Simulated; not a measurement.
# The cost of calculations on CH9GeSSi

CH9GeSSi (SMILES [CH3][GeH]([SiH3])[SH2+]) has 13 atoms, and is taken here with a charge of +1 and with spin multiplicity 1. A run at the r²SCAN-D4/def2-SVP level (127 basis functions) took 2.5 s, on 2 threads of an Intel Xeon Platinum 8259CL (Cascade Lake). Every run below took under ten seconds.

Neighbour distances include: Ge–S 2.52 Å, Ge–Si 2.46 Å, Ge–C 1.99 Å, Ge–H 1.55 Å. Single points, run with an electronic-structure code. Hardware for each run: 2 threads of an Intel Xeon Platinum 8259CL (Cascade Lake).
- r²SCAN-D4 (def2-SVP, 127 functions; no search from other starts): 2.5 s; energy −2807.35871 hartree, HOMO–LUMO gap 5.52 eV
- HF (STO-3G, 50 functions): 0.46 s; energy −2773.06011 hartree

No cost ratio is given, since the runs differ in settings.

The r²SCAN-D4/def2-SVP run was launched with `dft run input.yaml --threads 2 --pin off --max-ram 4350MiB --events-out events.jsonl --progress --plain --runs-dir runs`.

Each time is the wall time of a single run on a shared host, where other jobs can slow it. The times of the program are those of a development build of December 2026. Unless noted, its times include a search for a lower state from other starts. The results hold for the settings shown, and need not be converged.
